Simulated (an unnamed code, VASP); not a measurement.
# What r²SCAN cost for CsPtH3

The system is a crystal of composition CsPtH3. A relaxation of cell and atoms at the r²SCAN+rVV10 level (5 atoms, 6×6×4 k mesh) needed 15 min in VASP, with 1 MPI rank on an AMD EPYC (Zen 5).

Starting cell: 5 atoms, space group P4mm, edges of 3.639, 3.639 and 5.335 Å, angles of 90°, 14.13 Å³ per atom. Relaxation of cell and atoms, computed with VASP 6.6.1. Settings: plane waves to 550 eV with PAW (Cs_sv, H, Pt); a 6×6×4 k mesh; no spin polarisation. r²SCAN+rVV10 took 15 min with 1 MPI rank on an AMD EPYC (Zen 5). Result: relaxed volume 14.43 Å³/atom, no gap.

The time of r²SCAN+rVV10 includes a first relaxation with PBE, which took 4.5 min.

Starting cell: 5 atoms, edges of 4.008, 4.008 and 6.239 Å, angles of 108.6°, 108.6° and 90.1°, 17.89 Å³ per atom. Relaxation of cell and atoms, run with the unnamed code. Further output: fields on a grid. Settings: plane waves to 420 eV with PAW; a 6×6×4 k mesh; no spin polarisation; PBEsol. Result: relaxed volume 14.13 Å³/atom, no gap.

Each step of the r²SCAN+rVV10 run was launched with `mpirun -np 1 vasp_std > vasp.out`.

Each time is the wall time of a single run on a shared host, where other jobs can slow it. Results belong to these settings; their convergence is not shown here.
